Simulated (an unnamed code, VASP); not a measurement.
# What PBE and r²SCAN cost for TmRh3B

The system is a crystal of composition TmRh3B. A relaxation of cell and atoms at the r²SCAN+rVV10 level (5 atoms, 8×8×8 k mesh) took 41 min in VASP, with 4 MPI ranks on an Intel Xeon Platinum 8559C (Emerald Rapids).

Starting cell: 5 atoms, space group Pm-3m, edges of 4.095 Å, angles of 90°, 13.73 Å³ per atom. Relaxation of cell and atoms, run with VASP 6.6.1. Further output: populations. Settings: plane waves to 600 eV with PAW (B, Rh_pv, Tm); an 8×8×8 k mesh; spin-polarised. r²SCAN+rVV10 took 41 min with 4 MPI ranks on an Intel Xeon Platinum 8559C (Emerald Rapids). Result: relaxed volume 14.33 Å³/atom, no gap, net moment 1.86 μB.

The time of r²SCAN+rVV10 includes a first step with PBE, which took 2.4 min.

Starting cell: 5 atoms, space group Pm-3m, edges of 3.883 Å, angles of 90°, 11.71 Å³ per atom. Relaxation of cell and atoms, computed with the unnamed code. Settings: plane waves to 690 eV with PAW (another set); a 4×4×4 k mesh; no spin polarisation; PBE. Result: relaxed volume 14.55 Å³/atom, no gap.

Each step of the r²SCAN+rVV10 run was launched with `mpirun -np 4 vasp_std > vasp.out`.

Each time is the wall time of a single run on a shared host, where other jobs can slow it. The unnamed code was a development build of December 2026. Some runs may not have reached the lowest state. The results hold for the settings shown, and need not be converged.
